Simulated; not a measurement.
# Rb3Br4 at 7 levels of theory: results, times and hardware

Rb3Br4 has 7 atoms, and is taken here with a charge of −1 and with spin multiplicity 1. A run at the RPA@PBE/def2-TZVPD level (327 basis functions) finished in 29 s, on 4 threads of an Arm Neoverse V2, building on an earlier run.

Neighbour distances: Rb–Rb 3.94 to 4.94 Å, Rb–Br 3.26 to 3.68 Å. Single points, computed with an electronic-structure code. Settings: def2-TZVPD (327 functions); no search from other starts; core potential; started from an earlier run. Each one ran with 4 threads of an Arm Neoverse V2.

| Method | Energy (hartree) | Correlation energy (hartree) | HOMO–LUMO gap (eV) | Wall time | Notes |
| --- | --- | --- | --- | --- | --- |
| PBE-D4 | −10367.86167 | – | 3.43 | 14 s | also forces |
| r²SCAN-D4 | −10369.41218 | – | 4.16 | 19 s |  |
| LC-ωPBE | −10368.08860 | – | 8.05 | 15 s |  |
| PBE0-D4 | −10368.22903 | – | 4.98 | 21 s |  |
| r²SCANh-D4 | −10369.39548 | – | 4.66 | 30 s |  |
| MP2 | −10362.94274 | −1.35857 | – | 19 s | 36 frozen orbitals |
| RPA@PBE | −10363.53891 | −2.01939 | – | 29 s | 36 frozen orbitals |

No ratio to PBE-D4 is drawn for the higher levels, since the runs differ in settings.

The RPA@PBE run was launched with `dft run in.yaml --threads 4 --pin off --events-out ev --progress --plain --max-ram 4787MiB`.

Each time is the wall time of a single run on a shared host, where other jobs can slow it. The program was a development build of December 2026, and later builds may differ in speed. Results belong to these settings; their convergence is not shown here.
